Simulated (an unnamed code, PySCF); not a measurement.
# How long does MP2 take for C3H5NS?

C3H5NS (SMILES N#CCCS) has 10 atoms, and is taken here as neutral and with spin multiplicity 1. A run at the MP2/def2-TZVPP level (236 basis functions) took 5.4 s in the unnamed code, on 2 threads of an Arm Neoverse V1.

Neighbour distances include: C–S 1.82 Å, C–N 1.16 Å, C–C 1.46 to 1.54 Å, S–H 1.35 Å. Single points, run with the unnamed code. Each one ran with 2 threads of an Arm Neoverse V1.
- MP2 (def2-TZVPP, 236 functions; 9 frozen orbitals): 5.4 s; energy −569.42187 hartree, correlation energy −0.86001 hartree
- CCSD(T) (def2-SVP, 99 functions; 9 frozen orbitals): 6.6 s; energy −568.99446 hartree, correlation energy −0.76622 hartree

No ratio is drawn from the two times, since the runs differ in settings.

Another geometry was used too. Neighbour distances include: C–S 1.81 Å, C–N 1.16 Å, C–C 1.46 to 1.53 Å, S–H 1.35 Å. NMR calculation, computed with PySCF 2.14.0 (with in-house routines). Settings: pcSseg-2 (257 functions); density fitting; PBE0. Result: mean C shielding 124.2 ppm, mean H shielding 28.98 ppm, HOMO–LUMO gap 6.93 eV.

Another geometry was used too. Neighbour distances include: C–S 1.83 Å, C–N 1.14 Å, C–C 1.44 to 1.53 Å, S–H 1.33 Å. Single point, computed with the unnamed code. Settings: def2-SVP (99 functions); no search from other starts. r²SCAN-D4 took 1.7 s on 2 threads of an Arm Neoverse V1. Result: energy −569.86571 hartree.

The MP2/def2-TZVPP run was launched with `dft run input.yaml --threads 2 --pin off --max-ram 4350MiB --events-out events.jsonl --progress --plain --runs-dir runs`.

Each time is the wall time of a single run on a host shared with other jobs, which makes it rough. The unnamed code was a development build of December 2026, and later builds may differ in speed. Unless noted, its times include a search for a lower state from other starts. Results belong to these settings; their convergence is not shown here.
